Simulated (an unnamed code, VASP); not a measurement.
# What r²SCAN cost for C12

The system is an interface cell of composition C12. A relaxation of the atoms and part of the cell at the r²SCAN level (12 atoms, 15×15×4 k mesh) needed 61 s in the unnamed code, on one NVIDIA H100 GPU and 2 threads of an AMD EPYC 7R13 (Zen 3).

Starting cell: 12 atoms, edges of 2.518, 2.518 and 12.333 Å, angles of 90°, 90° and 120°. Relaxation of the atoms and part of the cell, run with the unnamed code. Settings: plane waves to 500 eV with PAW (an earlier set); a 15×15×4 k mesh; no spin polarisation. r²SCAN took 61 s on one NVIDIA H100 GPU and 2 threads of an AMD EPYC 7R13 (Zen 3). Result: gap 4.66 eV.

Another structure of this composition: 12 atoms, edges of 2.526, 2.526 and 12.427 Å, angles of 90°, 90° and 120°. Single point with forces and stress, run with VASP 6.6.1. Settings: plane waves to 520 eV with PAW (C); a 12×12×4 k mesh; no spin polarisation; PBE. Result: gap 4.42 eV.

Times are wall-clock times, each measured once on a shared host, where other jobs can slow it. Other jobs may have used the GPU too. The times of the unnamed code are those of a development build of December 2026. Gaps lie between the cell's highest filled and lowest empty level on the k mesh. Results belong to these settings; their convergence is not shown here.
